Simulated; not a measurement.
# CH5ClGeSi: results and run times by method

CH5ClGeSi (SMILES [CH3][Ge-]1[SiH2][Cl+]1) has 9 atoms, and is taken here as neutral and with spin multiplicity 1. A run at the r²SCAN-D4/def2-SVP level (107 basis functions) took 1.3 s, on 2 threads of an Intel Xeon 6975P-C (Granite Rapids). Every run below took under ten seconds.

Neighbour distances include: Ge–Cl 2.47 Å, Ge–Si 2.39 Å, Ge–C 2.05 Å, Si–Cl 2.24 Å. Single points, run with an electronic-structure code. Each one ran with 2 threads of an Intel Xeon 6975P-C (Granite Rapids).

| Method | Basis | Energy (hartree) | HOMO–LUMO gap (eV) | Wall time | Notes |
| --- | --- | --- | --- | --- | --- |
| r²SCAN-D4 | def2-SVP (107 functions) | −2867.20635 | 3.54 | 1.3 s | no search from other starts |
| HF | STO-3G (46 functions) | −2832.26522 | – | 0.20 s |  |

No cost ratio is given, since the runs differ in settings.

The r²SCAN-D4/def2-SVP run was launched with `dft run input.yaml --threads 2 --pin off --max-ram 4350MiB --events-out events.jsonl --progress --plain --runs-dir runs`.

Each time is the wall time of a single run on a host shared with other jobs, which makes it rough. The times of the program are those of a development build of December 2026. Unless noted, its times include a search for a lower state from other starts. Results belong to these settings; their convergence is not shown here.
